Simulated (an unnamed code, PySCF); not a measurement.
# How long does PBE0 take for C5H6N2?

C5H6N2 (SMILES N#CC1CC=NC1) has 13 atoms, and is taken here as neutral and with spin multiplicity 1. A TDDFT calculation at the PBE0/def2-SVPD level (188 basis functions) needed 23 s in PySCF, on 1 thread of an Intel Xeon Platinum 8488C (Sapphire Rapids).

Neighbour distances: C–N 1.14 to 1.43 Å, C–C 1.44 to 1.57 Å, C–H 1.08 to 1.09 Å. TDDFT calculations with polarisability, run with PySCF 2.14.0 (with in-house routines). Settings: density fitting. Each run used 1 thread of an Intel Xeon Platinum 8488C (Sapphire Rapids).

| Method | Basis | Lowest singlet excitation (eV) | HOMO–LUMO gap (eV) | Wall time | Notes |
| --- | --- | --- | --- | --- | --- |
| LDA | 6-311G** (162 functions) | 5.22 | 4.80 | 17 s | 6 singlets and 5 triplets |
| PBE0 | def2-SVPD (188 functions) | 5.49 | 7.47 | 23 s | 6 singlets and 2 triplets |

No ratio is drawn from the two times, since the runs differ in settings.

Neighbour distances: C–N 1.14 to 1.43 Å, C–C 1.44 to 1.57 Å, C–H 1.08 to 1.09 Å. Single point, computed with the unnamed code. Settings: def2-SVP (128 functions); no search from other starts. r²SCAN-D4 result: energy −303.20141 hartree.

The r²SCAN-D4/def2-SVP run was launched with `dft run input.yaml --threads 2 --pin off --max-ram 4350MiB --events-out events.jsonl --progress --plain --runs-dir runs`.

Each time is the wall time of a single run on a shared host, where other jobs can slow it. Results belong to these settings; their convergence is not shown here.
